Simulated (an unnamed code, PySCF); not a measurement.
# What r²SCAN cost for C4HF4N

C4HF4N (SMILES N#CC(F)C(F)=C(F)F) has 10 atoms, and is taken here as neutral and with spin multiplicity 1.

Neighbour distances: C–F 1.32 to 1.37 Å, C–N 1.14 Å, C–C 1.33 to 1.51 Å, C–H 1.10 Å. Single points, run with the unnamed code. Each run used 4 threads of an Arm Neoverse V1.

| Method | Basis | Energy (hartree) | Wall time | Notes |
| --- | --- | --- | --- | --- |
| r²SCAN-D4 | def2-SVP (131 functions) | −606.31100 | 1.8 s | no search from other starts |
| HF | STO-3G (46 functions) | −596.01108 | 0.18 s |  |

No ratio is drawn from the two times, since the runs differ in settings.

Neighbour distances: C–F 1.32 to 1.37 Å, C–N 1.14 Å, C–C 1.33 to 1.51 Å, C–H 1.10 Å. NMR calculation, run with PySCF 2.14.0 (with in-house routines). Settings: pcSseg-1 (158 functions); density fitting; LC-ωPBE. Result: mean C shielding 62.4 ppm, mean H shielding 25.97 ppm, HOMO–LUMO gap 11.99 eV.

The r²SCAN-D4/def2-SVP run was launched with `dft run input.yaml --threads 4 --pin off --max-ram 7830MiB --events-out events.jsonl --progress --plain --runs-dir runs`.

Each time is the wall time of a single run on a host shared with other jobs, which makes it rough. The times of the unnamed code are those of a development build of December 2026. Unless noted, its times include a search for a lower state from other starts. Results belong to these settings; their convergence is not shown here.
